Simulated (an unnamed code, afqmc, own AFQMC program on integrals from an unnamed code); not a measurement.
# CAl at 16 levels of theory: results, times and hardware

CAl has 2 atoms, and is taken here as neutral and with spin multiplicity 4, which need not be its ground state. A run at the CCSDT(Q)/cc-pVTZ level (64 basis functions) took 40 s in the unnamed code, on 1 thread of an Arm Neoverse V1.

Neighbour distances: Al–C 1.97 Å. The geometry need not be a minimum. Single points, run with the unnamed code.

| Method | Basis | Energy (hartree) | Correlation energy (hartree) | Wall time | Hardware | Notes |
| --- | --- | --- | --- | --- | --- | --- |
| BLYP | cc-pVTZ (64 functions) | −280.34675 | – | 1.1 s | 1 thread, Arm Neoverse V1 | unrestricted |
| PBE | cc-pVTZ (64 functions) | −280.16102 | – | 1.1 s | 1 thread, Arm Neoverse V1 | unrestricted |
| r²SCAN | cc-pVTZ (64 functions) | −280.29948 | – | 3.3 s | 1 thread, Arm Neoverse V1 | unrestricted |
| HF | cc-pVTZ (64 functions) | −279.66610 | – | 0.72 s | 1 thread, Arm Neoverse V1 | unrestricted |
| B3LYP | cc-pVTZ (64 functions) | −280.37088 | – | 1.1 s | 1 thread, Arm Neoverse V1 | unrestricted |
| PBE0 | cc-pVTZ (64 functions) | −280.18588 | – | 1.3 s | 1 thread, Arm Neoverse V1 | unrestricted |
| ωB97M-V | cc-pVTZ (64 functions) | −280.32545 | – | 4.1 s | 1 thread, Arm Neoverse V1 | unrestricted |
| B2PLYP | cc-pVTZ (64 functions) | −280.19919 | – | 1.8 s | 1 thread, Arm Neoverse V1 | 6 frozen orbitals; unrestricted |
| MP2 | def2-SVP (32 functions) | −279.63377 | −0.09978 | 0.24 s | 1 thread, Arm Neoverse V1 | 6 frozen orbitals; unrestricted |
| RPA@PBE | cc-pVTZ (64 functions) | −279.93590 | −0.29797 | 1.7 s | 1 thread, Arm Neoverse V1 | 6 frozen orbitals; unrestricted |
| SC-NEVPT2(5,5) | cc-pVTZ (64 functions) | −279.79419 | – | 1.4 s | 1 thread, Arm Neoverse V1 | frozen core; restricted open-shell |
| CCSD(T) | cc-pVTZ (64 functions) | −279.83244 | −0.16634 | 3.4 s | 1 thread, Arm Neoverse V1 | 6 frozen orbitals; unrestricted |
| CCSD(T) | def2-QZVPP (127 functions) | −279.84458 | −0.17358 | 51 s | 1 thread, Arm Neoverse N1 | 6 frozen orbitals; unrestricted |
| CCSDT(Q) | cc-pVTZ (64 functions) | −279.83452 | −0.16841 | 40 s | 1 thread, Arm Neoverse V1 | 6 frozen orbitals; unrestricted |
| CCSDTQ | aug-cc-pVDZ (50 functions) | −279.80103 | −0.14875 | 21 s | 1 × NVIDIA H100 + 5 threads, AMD EPYC 7R13 (Zen 3) | 6 frozen orbitals; unrestricted |
| full CI | aug-cc-pVDZ (50 functions) | −279.80098 | – | 4.6 min | 1 × NVIDIA H100 + 5 threads, AMD EPYC 7R13 (Zen 3) | 6 frozen orbitals; restricted open-shell |

No ratio to PBE/cc-pVTZ is drawn for the higher levels, because of different hardware or settings or searches for a lower state. CCSDT(Q)/cc-pVTZ lies 2.08 millihartree below CCSD(T)/cc-pVTZ. The T1 diagnostic reaches 0.051, so coupled cluster is less dependable here than usual.

The geometry is the same as above. Single points, run with afqmc (an in-house AFQMC program). Settings: cc-pVDZ (32 functions); unrestricted; 7 correlated electrons; integrals made beforehand.

| Method | Energy (hartree) | Hardware | Notes |
| --- | --- | --- | --- |
| AFQMC/HF | −279.79405 | 1 thread, Arm Neoverse N1 | phaseless, with the HF trial state; statistical error 1.29 millihartree |
| AFQMC/HF | −279.79122 | 1 × NVIDIA H100 + 2 threads, AMD EPYC 7R13 (Zen 3) | phaseless, with the HF trial state; statistical error 0.55 millihartree |

The CCSDT(Q)/cc-pVTZ run was launched with `dft run in.yaml --threads 1 --pin off --events-out ev --progress --plain --max-ram 2393MiB`.

Times are wall-clock times, each measured once on a shared host, where other jobs can slow it. Other jobs may have used the GPU too. The unnamed code was a development build of December 2026, and later builds may differ in speed. Unless noted, its times include a search for a lower state from other starts. Results belong to these settings; their convergence is not shown here.
